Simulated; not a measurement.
# How long does CCSDT(Q) take for GaNS?

GaNS has 3 atoms, and is taken here as neutral and with spin multiplicity 3, which need not be its ground state. A run at the CCSDT(Q)/cc-pVDZ level (59 basis functions) needed 34 s, on 1 thread of an AMD EPYC 9B14.

Neighbour distances: Ga–N 1.92 Å, N–S 1.53 Å. Single points, run with an electronic-structure code. Settings: cc-pVDZ (59 functions); unrestricted. Hardware for each run: 1 thread of an AMD EPYC 9B14.

| Method | Energy (hartree) | Correlation energy (hartree) | Dipole (D) | Wall time | Notes |
| --- | --- | --- | --- | --- | --- |
| PBE | −2377.22214 | – | – | 1.4 s |  |
| B97M-V | −2377.25222 | – | – | 5.5 s |  |
| r²SCAN | −2377.66984 | – | 0.59 | 3.7 s | also forces |
| HF | −2375.18276 | – | – | 2.0 s |  |
| B3LYP | −2377.80700 | – | – | 2.1 s |  |
| BHLYP | −2377.68032 | – | – | 2.3 s |  |
| PBE0 | −2377.28306 | – | 0.86 | 2.5 s | also forces |
| B2PLYP | −2377.13619 | – | – | 2.6 s | 20 frozen orbitals |
| RPA@PBE | −2375.65859 | −0.52268 | – | 2.0 s | 20 frozen orbitals |
| CCSD(T) | −2375.53055 | −0.34779 | – | 8.5 s | 20 frozen orbitals; also forces |
| CCSDT(Q) | −2375.53315 | −0.35038 | – | 34 s | 20 frozen orbitals |

No ratio to PBE is drawn for the higher levels, because of different settings or searches for a lower state. CCSDT(Q) lies 2.60 millihartree below CCSD(T).

The CCSDT(Q) run was launched with `dft run in.yaml --threads 1 --pin off --events-out ev --progress --plain --max-ram 2393MiB`.

Times are wall-clock times, each measured once on a shared host, where other jobs can slow it. The program was a development build of December 2026, and later builds may differ in speed. Unless noted, its times include a search for a lower state from other starts. The results hold for the settings shown, and need not be converged.
